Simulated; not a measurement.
# What PBEsol and HSE06 cost for Zn8Ga15CO32

The system is a supercell of composition Zn8Ga15CO32. A run at the HSE06 level (56 atoms, 1×1×1 shifted k mesh) finished in 21 s, on one NVIDIA GB200 GPU and 8 threads of an Arm Neoverse V2.

Cell: 56 atoms, edges of 8.340 Å, angles of 90°, 10.36 Å³ per atom. Single point with forces, populations and analysis of states, run with an electronic-structure code. Settings: plane waves to 420 eV with PAW; a 1×1×1 shifted k mesh; spin-polarised; symmetry off. HSE06 took 21 s on one NVIDIA GB200 GPU and 8 threads of an Arm Neoverse V2. Result: gap 2.51 eV, largest force 0.344 eV/Å, net moment 1.00 μB.

Starting cell: 56 atoms, edges of 8.340 Å, angles of 90°, 10.36 Å³ per atom. Its atoms' positions may differ from those above. Relaxation of the atoms, computed with an electronic-structure code. Further output: populations. Settings: plane waves to 420 eV with PAW; a 1×1×1 shifted k mesh; spin-polarised; symmetry off. PBEsol took 12 s on one NVIDIA GB200 GPU and 8 threads of an Arm Neoverse V2. Result: gap 0.84 eV, net moment 1.00 μB.

The HSE06 run was launched with `dft run in.yaml --threads 8 --pin off --max-ram 118750MiB --runs-dir r --events-out ev --progress --plain --backend cuda --devices 0, --max-vram 170GiB`.

Times are wall-clock times, each measured once on a host shared with other jobs, which makes it rough. Other jobs may have used the GPU too. The program was a development build of December 2026, and later builds may differ in speed. With spin, its times can include a search for a lower state. Gaps lie between the cell's highest filled and lowest empty level on the k mesh. The 1×1×1 mesh is coarse, and a denser one would cost more. Some runs may not have reached the lowest state. The results hold for the settings shown, and need not be converged.
